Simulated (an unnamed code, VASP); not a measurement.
MgGaF5 at 2 levels of theory: results, times and hardware

The system is a crystal of composition MgGaF5. A relaxation of cell and atoms at the r²SCAN+rVV10 level (7 atoms, 8×8×8 k mesh) took 55 s in the unnamed code, on 4 threads of an Arm Neoverse V1.

Starting cell: 7 atoms, space group Immm, edges of 5.318 Å, angles of 141°, 105.3° and 87.6°, 12.54 Å³ per atom. Relaxation of cell and atoms, computed with the unnamed code. Settings: plane waves to 500 eV with PAW; an 8×8×8 k mesh; no spin polarisation. r²SCAN+rVV10 took 55 s on 4 threads of an Arm Neoverse V1. Result: relaxed volume 12.19 Å³/atom, gap 5.40 eV.

The cell is the same as at the start above. Single point with forces, stress and fields on a grid, computed with VASP 6.6.1. Settings: plane waves to 520 eV with PAW (F, Ga_d, Mg); a 6×6×6 k mesh; no spin polarisation; PBEsol. Result: gap 4.43 eV, pressure −0.1 GPa, largest force 0.115 eV/Å.

The r²SCAN+rVV10 run was launched with:
    dft run input.yaml --threads 4 --pin off --max-ram 4608MiB --backend cpu --events-out ev --progress --plain --runs-dir out

Each time is the wall time of a single run on a shared host, where other jobs can slow it. The times of the unnamed code are those of a development build of December 2026. Gaps are read on the k mesh, which can miss the band edges. The results hold for the settings shown, and need not be converged.
